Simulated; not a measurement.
# Timings for C3H8OS: PBE, CCSD(T) and more

C3H8OS (SMILES OCCCS) has 13 atoms, and is taken here as neutral and with spin multiplicity 1. A run at the CCSD(T)/def2-TZVPP level (278 basis functions) needed 3.4 min, on 4 threads of an Arm Neoverse V2. Every run below took under five minutes.

Neighbour distances include: C–S 1.81 Å, C–O 1.41 Å, C–C 1.52 Å, S–H 1.34 Å. Single points, run with an electronic-structure code. Each one ran with 4 threads of an Arm Neoverse V2.

| Method | Basis | Energy (hartree) | Correlation energy (hartree) | HOMO–LUMO gap (eV) | Dipole (D) | Wall time | Notes |
| --- | --- | --- | --- | --- | --- | --- | --- |
| PBE-D4 | def2-TZVPP (278 functions) | −592.22185 | – | 5.05 | 0.58 | 2.4 s | also forces |
| r²SCAN-D4 | def2-TZVPP (278 functions) | −592.49406 | – | 5.70 | 0.59 | 4.3 s | also forces |
| PBE0-D4 | def2-TZVPP (278 functions) | −592.27528 | – | 7.25 | – | 2.7 s |  |
| ωB97M-V | def2-TZVPP (278 functions) | −592.51765 | – | 11.20 | 0.55 | 11 s | also forces |
| ωB97X-V | def2-TZVPP (278 functions) | −592.51518 | – | 11.68 | – | 7.0 s |  |
| B2PLYP | def2-TZVPP (278 functions) | −592.34090 | – | – | – | 5.5 s | 9 frozen orbitals |
| MP2 | def2-QZVPP (538 functions) | −591.76892 | −1.01147 | – | – | 31 s | 9 frozen orbitals |
| CCSD(T) | def2-TZVPP (278 functions) | −591.77114 | −1.03438 | – | – | 3.4 min | 9 frozen orbitals |

With matching settings and hardware, r²SCAN-D4/def2-TZVPP took about 1.8 times as long as PBE-D4/def2-TZVPP, and ωB97M-V/def2-TZVPP about 4.5 times. No ratio to PBE-D4/def2-TZVPP is drawn for the other higher levels, since the runs differ in settings.

The CCSD(T)/def2-TZVPP run was launched with `dft run in.yaml --threads 4 --pin off --events-out ev --progress --plain --max-ram 10444MiB`.

Times are wall-clock times, each measured once on a shared host, where other jobs can slow it. The times of the program are those of a development build of December 2026. Unless noted, its times include a search for a lower state from other starts. Results belong to these settings; their convergence is not shown here.
